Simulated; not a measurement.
# How long does CCSD(T) take for Ni2O2?

Ni2O2 has 4 atoms, and is taken here with a charge of +1 and with spin multiplicity 2. A run at the CCSD(T)/def2-SVP level (90 basis functions) took 40 s, on 4 threads of an Arm Neoverse V1, building on an earlier run.

Neighbour distances: Ni–O 1.59 to 1.75 Å. Single points, computed with an electronic-structure code. Settings: unrestricted; no search from other starts; started from an earlier run. Each one ran with 4 threads of an Arm Neoverse V1.

| Method | Basis | Energy (hartree) | Correlation energy (hartree) | Wall time | Notes |
| --- | --- | --- | --- | --- | --- |
| PBE-D4 | def2-TZVP (152 functions) | −3166.25375 | – | 4.3 s | also forces |
| r²SCAN-D4 | def2-TZVP (152 functions) | −3166.75594 | – | 41 s |  |
| CAM-B3LYP-D4 | def2-TZVP (152 functions) | −3166.95833 | – | 19 s |  |
| PBE0-D4 | def2-TZVP (152 functions) | −3166.18376 | – | 22 s |  |
| r²SCANh-D4 | def2-TZVP (152 functions) | −3166.68369 | – | 53 s |  |
| CCSD(T) | def2-SVP (90 functions) | −3163.58907 | −0.99994 | 40 s | 12 frozen orbitals |

No ratio to PBE-D4/def2-TZVP is drawn for the higher levels, since the runs differ in settings. ⟨S²⟩ of the unrestricted determinant reaches 2.78, against 0.75 for a pure spin state. The T1 diagnostic reaches 0.056, so coupled cluster is less dependable here than usual.

The CCSD(T)/def2-SVP run was launched with `dft run in.yaml --threads 4 --pin off --events-out ev --progress --plain --max-ram 3916MiB`.

Times are wall-clock times, each measured once on a host shared with other jobs, which makes it rough. The times of the program are those of a development build of December 2026. The results hold for the settings shown, and need not be converged.
